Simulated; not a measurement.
# How long does RPA@PBE take for C6O3S3W?

C6O3S3W has 13 atoms, and is taken here as neutral and with spin multiplicity 1. A run at the RPA@PBE/def2-SVP level (212 basis functions) took 12 s, on 4 threads of an Arm Neoverse V2, building on an earlier run. Every run below took under a minute.

Neighbour distances: W–C 2.04 to 2.11 Å, C–S 1.56 Å, C–O 1.16 Å. Single points, run with an electronic-structure code. Settings: no search from other starts; core potential; started from an earlier run. Each one ran with 4 threads of an Arm Neoverse V2.
- PBE-D4 (def2-SVP, 212 functions): 4.1 s; energy −1714.37998 hartree, HOMO–LUMO gap 2.69 eV
- r²SCAN-D4 (def2-TZVP, 430 functions): 21 s; energy −1715.99489 hartree, HOMO–LUMO gap 2.84 eV
- PBE0-D4 (def2-SVP, 212 functions): 6.5 s; energy −1714.35885 hartree, HOMO–LUMO gap 4.16 eV
- PBE-QIDH (def2-TZVP, 430 functions; 24 frozen orbitals): 36 s; energy −1714.84916 hartree
- MP2 (def2-SVP, 212 functions; 24 frozen orbitals): 6.0 s; energy −1712.11092 hartree, correlation energy −2.13624 hartree
- RPA@PBE (def2-SVP, 212 functions; 24 frozen orbitals): 12 s; energy −1712.87586 hartree, correlation energy −3.04911 hartree

No ratio to PBE-D4/def2-SVP is drawn for the higher levels, because of different settings or a start from an earlier run.

The RPA@PBE/def2-SVP run was launched with `dft run in.yaml --threads 4 --pin off --events-out ev --progress --plain --max-ram 6963MiB`.

Each time is the wall time of a single run on a host shared with other jobs, which makes it rough. The times of the program are those of a development build of December 2026. The results hold for the settings shown, and need not be converged.
